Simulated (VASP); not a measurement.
# YV at 2 levels of theory: results, times and hardware

The system is a crystal of composition YV. A run at the r²SCAN level (2 atoms, 11×11×11 k mesh) finished in 3.5 min in VASP, with 1 MPI rank on an Intel Xeon.

Starting cell: 2 atoms, space group Pm-3m, edges of 3.688 Å, angles of 90°, 25.08 Å³ per atom. Relaxation of cell and atoms, computed with VASP 6.6.1. Further output: populations. Settings: plane waves to 500 eV with PAW (V_sv, Y_sv); a 16×16×16 k mesh; spin-polarised. PBE took 14 min with 1 MPI rank on an AMD EPYC (Zen 3). Result: relaxed volume 23.61 Å³/atom, no gap, net moment 3.51 μB.

Another cell: 2 atoms, space group Pm-3m, edges of 3.650 Å, angles of 90°, 24.32 Å³ per atom. Single point with populations, run with VASP 6.6.1. Settings: plane waves to 550 eV with PAW (V_sv, Y_sv); an 11×11×11 k mesh; spin-polarised. r²SCAN took 3.5 min with 1 MPI rank on an Intel Xeon. Result: no gap, pressure 0.2 GPa, net moment 3.89 μB.

The time of r²SCAN includes a first step with PBE, which took 64 s.

Each step of the r²SCAN run was launched with `mpirun -np 1 vasp_std > vasp.out`.

Times are wall-clock times, each measured once on a shared host, where other jobs can slow it. Results belong to these settings; their convergence is not shown here.
